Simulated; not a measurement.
# How long does r²SCAN take for RbBr?

The system is a crystal of composition RbBr. A run at the r²SCAN level (2 atoms, 6×6×6 k mesh) took 4.6 s, on 1 thread of an Intel Xeon 6975P-C (Granite Rapids), building on an earlier run. Every run below took under ten seconds.

Cell: 2 atoms, space group P-6m2, edges of 4.778, 4.778 and 4.363 Å, angles of 90°, 90° and 120°, 43.12 Å³ per atom. Single points, computed with an electronic-structure code. Settings: a 6×6×6 k mesh; no spin polarisation; started from an earlier run. Each one ran with 1 thread of an Intel Xeon 6975P-C (Granite Rapids).

| Method | Basis | Gap (eV) | Wall time | Notes |
| --- | --- | --- | --- | --- |
| PBE | PAW, 420 eV | 3.95 | 2.9 s | also bands on a path |
| r²SCAN | PAW, 500 eV | 4.54 | 4.6 s | also analysis of states |

No cost ratio is given, since the runs differ in settings.

The r²SCAN run was launched with `dft run input.yaml --threads 1 --pin off --max-ram 2560MiB --backend cpu --events-out ev --progress --plain --runs-dir out`.

Each time is the wall time of a single run on a host shared with other jobs, which makes it rough. The times of the program are those of a development build of December 2026. Gaps are read on the k mesh, which can miss the band edges. Results belong to these settings; their convergence is not shown here.
